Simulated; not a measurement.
# How long does r²SCAN take for Cs4Cl4?

The system is a slab of composition Cs4Cl4. A run at the r²SCAN level (8 atoms, 6×6×1 k mesh) needed 40 s, on 1 thread of an AMD EPYC 9R14 (Zen 4). Every run below took under five minutes.

Cell: 8 atoms, edges of 4.960, 4.960 and 25.521 Å, angles of 90°. Single points with forces, stress and fields on a grid, run with an electronic-structure code. Settings: a 6×6×1 k mesh; no spin polarisation. Each run used 1 thread of an AMD EPYC 9R14 (Zen 4).

| Method | Basis | Gap (eV) | Largest force (eV/Å) | Wall time |
| --- | --- | --- | --- | --- |
| LDA | PAW, 420 eV | 4.43 | 0.162 | 16 s |
| r²SCAN | PAW, 500 eV | 5.36 | 0.042 | 40 s |

No cost ratio is given, since the runs differ in settings.

The starting cell is the same as above. Relaxation of the atoms, computed with an electronic-structure code. Further output: fields on a grid. Settings: plane waves to 500 eV with PAW; a 6×6×1 k mesh; no spin polarisation. r²SCAN took 1.8 min on 1 thread of an AMD EPYC 9R14 (Zen 4). Result: gap 5.38 eV.

The r²SCAN (single point) run was launched with `dft run input.yaml --threads 1 --pin off --max-ram 3072MiB --backend cpu --events-out ev --progress --plain --runs-dir out`.

Each time is the wall time of a single run on a host shared with other jobs, which makes it rough. The times of the program are those of a development build of December 2026. Gaps lie between the cell's highest filled and lowest empty level on the k mesh. The results hold for the settings shown, and need not be converged.
